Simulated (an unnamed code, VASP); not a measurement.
# Ba2SeS: results and run times by method

The system is a crystal of composition Ba2SeS. A run at the G₀W₀@PBE level (4 atoms, 4×4×2 k mesh) took 48 min in VASP, with 1 MPI rank on an AMD EPYC (Zen 5).

Cell: 4 atoms, space group P4/mmm, edges of 4.624, 4.624 and 6.541 Å, angles of 90°, 34.97 Å³ per atom. Single points, run with VASP 6.6.1. Settings: no spin polarisation.

| Method | Basis | k mesh | Gap (eV) | Pressure (GPa) | Wall time | Hardware | Notes |
| --- | --- | --- | --- | --- | --- | --- | --- |
| PBE | PAW (Ba_sv, S, Se), 520 eV | 4×4×2 | 1.99 | 0.9 | 15 s | 1 MPI rank, Intel Xeon 6975P-C (Granite Rapids) | also forces and stress |
| r²SCAN | PAW (Ba_sv, S, Se), 520 eV | 4×4×2 | 2.37 | 0.7 | 58 s | 1 MPI rank, Intel Xeon 6975P-C (Granite Rapids) | also forces and stress |
| HSE06 | PAW (Ba_sv, S, Se), 520 eV | 4×4×2 | 2.86 | 0.4 | 38 min | 1 MPI rank, Intel Xeon | also forces, stress and fields on a grid |
| HSE06 | PAW (Ba_sv, S, Se), 400 eV | 4×4×4 | 2.88 | 0.2 | 48 min | 1 MPI rank, Intel Xeon (Emerald Rapids) | also forces, stress and fields on a grid |
| G₀W₀@PBE | PAW (Ba_sv_GW, S_GW, Se_GW), 500 eV | 4×4×2 | 3.24 | – | 48 min | 1 MPI rank, AMD EPYC (Zen 5) | 433 bands; screening to 120 eV; PRECFOCK = Fast |
| G₀W₀@PBEsol | PAW (Ba_sv_GW, S_GW, Se_GW), 500 eV | 4×4×2 | 3.01 | – | 37 min | 1 MPI rank, Intel Xeon | 382 bands; screening to 60 eV; PRECFOCK = Fast |
| G₀W₀@r²SCAN | PAW (Ba_sv_GW, S_GW, Se_GW), 500 eV | 2×2×2 | 3.24 | – | 15 min | 1 MPI rank, Intel Xeon | 382 bands; screening to 100 eV; PRECFOCK = Fast |

No ratio to PBE is drawn for the higher levels, because of different hardware or settings or possibly different loads on the hosts. The gap is 0.87 eV wider with HSE06 (4×4×2 mesh) than with PBE. The 3.24 eV of G₀W₀@PBE is a quasiparticle gap; its starting point has 2.09 eV. The times of r²SCAN, HSE06 (4×4×2 mesh) and HSE06 (4×4×4 mesh) include a first step with PBE, which took 13 s, 36 s and 25 s. Of the 15 min for G₀W₀@r²SCAN, the GW step itself took 3.7 min.

The cell is the same as above. Single points, run with the unnamed code. Settings: no spin polarisation.

| Method | Basis | k mesh | Gap (eV) | Pressure (GPa) | Notes |
| --- | --- | --- | --- | --- | --- |
| PBE | PAW, 420 eV | 6×6×4 | 2.10 | 0.1 | also forces, stress and bands on a path |
| r²SCAN | PAW, 500 eV | 4×4×4 | 2.46 | 0.0 | also forces and stress |
| HSE06 | PAW, 420 eV | 4×4×2 | 2.94 | 0.0 | also forces, stress and bands on a path |
| G₀W₀@PBE | PAW, 420 eV | 4×4×2 | 3.28 | – | 526 empty bands; screening to 140 eV; contour deformation |

No ratio to PBE is drawn for r²SCAN, HSE06 or G₀W₀@PBE, since the runs differ in hardware or settings. The 3.28 eV of G₀W₀@PBE is a quasiparticle gap; its starting point has 2.09 eV.

Starting cell: 4 atoms, space group P4/mmm, edges of 4.631, 4.631 and 6.551 Å, angles of 90°, 35.12 Å³ per atom. Relaxation of cell and atoms, run with VASP 6.6.1. Settings: plane waves to 550 eV with PAW (Ba_sv, S, Se); a 6×6×4 k mesh; no spin polarisation. r²SCAN took 8.2 min with 1 MPI rank on an Intel Xeon. Result: relaxed volume 35.39 Å³/atom, gap 2.40 eV.

The time of r²SCAN includes a first relaxation with PBE, which took 2.1 min.

Each step of the G₀W₀@PBE (VASP) run was launched with `mpirun -np 1 vasp_std > vasp.out`.

Times are wall-clock times, each measured once on a shared host, where other jobs can slow it. Gaps are read on the k mesh, which can miss the band edges. The results hold for the settings shown, and need not be converged.
